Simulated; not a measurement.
CH4BO: results and run times by method

CH4BO has 7 atoms, and is taken here with a charge of −1 and with spin multiplicity 1. A run at the CCSD(T)/def2-TZVPPD level (182 basis functions) took 34 s, on 2 threads of an Arm Neoverse V2. Every run below took under a minute.

Neighbour distances: B–C 1.32 Å, O–H 0.96 to 1.00 Å, C–H 1.07 Å, B–H 1.18 Å. No bond of normal length joins CH2B and H2O, which come within 2.06 Å. Single points, computed with an electronic-structure code. Settings: def2-TZVPPD (182 functions). Each one ran with 2 threads of an Arm Neoverse V2.

Method     Energy (hartree)  Correlation energy (hartree)  HOMO–LUMO gap (eV)  Wall time  Notes
PBE-D4     −140.42596        –                             –                   1.7 s
r²SCAN-D4  −140.51657        –                             –                   3.1 s
B3LYP-D4   −140.62040        –                             –                   2.1 s
PBE0-D4    −140.42956        –                             4.18                2.0 s
ωB97M-V    −140.53746        –                             –                   6.5 s
CCSD(T)    −140.31739        −0.59855                      –                   34 s       3 frozen orbitals

At the same numerical settings on the same kind of machine, r²SCAN-D4 took about 1.8 times as long as PBE-D4, ωB97M-V about 3.8 times and CCSD(T) about 20 times.

The CCSD(T) run was launched with:
    dft run in.yaml --threads 2 --pin off --events-out ev --progress --plain --max-ram 4352MiB

Each time is the wall time of a single run on a host shared with other jobs, which makes it rough. The times of the program are those of a development build of December 2026. Unless noted, its times include a search for a lower state from other starts. The results hold for the settings shown, and need not be converged.
